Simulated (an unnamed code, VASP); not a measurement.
# How long does PBE0 take for Cs2P3?

The system is a crystal of composition Cs2P3. A run at the PBE0 level (10 atoms, 4×4×4 k mesh) took 4.3 min in the unnamed code, on 4 threads of an AMD EPYC 9R14 (Zen 4).

Starting cell: 10 atoms, space group Fmmm, edges of 9.102, 8.927 and 6.929 Å, angles of 68.7°, 66.1° and 45.2°, 36.25 Å³ per atom. Relaxations of cell and atoms, computed with VASP 6.6.1. Settings: a 4×4×4 k mesh; no spin polarisation.
- PBEsol (plane waves to 500 eV with PAW (Cs_sv, P)): relaxed volume 34.63 Å³/atom, gap 0.73 eV
- r²SCAN (plane waves to 600 eV with PAW (Cs_sv, P)): relaxed volume 36.35 Å³/atom, gap 1.09 eV

Another cell: 10 atoms, space group Fmmm, edges of 9.095, 8.944 and 6.929 Å, angles of 68.6°, 66.3° and 45.2°, 36.30 Å³ per atom. Single points with forces, stress, DOS, Bader charges, populations and fields on a grid, run with the unnamed code. Settings: no spin polarisation. Each run used 4 threads of an AMD EPYC 9R14 (Zen 4).
- r²SCAN (plane waves to 500 eV with PAW (an earlier set); 6×6×6 mesh; also bands on a path): 55 s; gap 1.08 eV, pressure 0.0 GPa, largest force 0.004 eV/Å
- PBE0 (plane waves to 420 eV with PAW (an earlier set); 4×4×4 mesh): 4.3 min; gap 2.05 eV, pressure −0.2 GPa, largest force 0.158 eV/Å

No ratio is drawn from the two times, since the runs differ in settings.

The PBE0 run was launched with `dft run input.yaml --threads 4 --pin off --max-ram 10240MiB --backend cpu --events-out ev --progress --plain --runs-dir out`.

Times are wall-clock times, each measured once on a host shared with other jobs, which makes it rough. The times of the unnamed code are those of a development build of December 2026. Gaps are read on the k mesh, which can miss the band edges. Results belong to these settings; their convergence is not shown here.
